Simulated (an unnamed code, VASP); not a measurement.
# How long does r²SCAN take for Pd10?

The system is an interface cell of composition Pd10. A relaxation of the atoms and part of the cell at the r²SCAN level (10 atoms, 10×6×8 k mesh) needed 7.6 min in the unnamed code, on 4 threads of an Intel Xeon 6975P-C (Granite Rapids).

Starting cell: 10 atoms, edges of 3.910, 6.183 and 7.903 Å, angles of 90°. Relaxation of the atoms and part of the cell, computed with the unnamed code. Settings: plane waves to 500 eV with PAW (an earlier set); a 10×6×8 k mesh; no spin polarisation. r²SCAN took 7.6 min on 4 threads of an Intel Xeon 6975P-C (Granite Rapids). Result: no gap.

Another structure of this composition: 10 atoms, edges of 2.787, 4.828 and 12.200 Å, angles of 90°, 90° and 106.8°. Single point with forces and stress, computed with VASP 6.6.1. Settings: plane waves to 400 eV with PAW (Pd); a 14×14×5 k mesh; no spin polarisation; PBE. Result: no gap, largest force 0.005 eV/Å.

The r²SCAN run was launched with `dft run input.yaml --threads 4 --pin off --max-ram 10240MiB --backend cpu --events-out ev --progress --plain --runs-dir out`.

Each time is the wall time of a single run on a shared host, where other jobs can slow it. The unnamed code was a development build of December 2026, and later builds may differ in speed. Results belong to these settings; their convergence is not shown here.
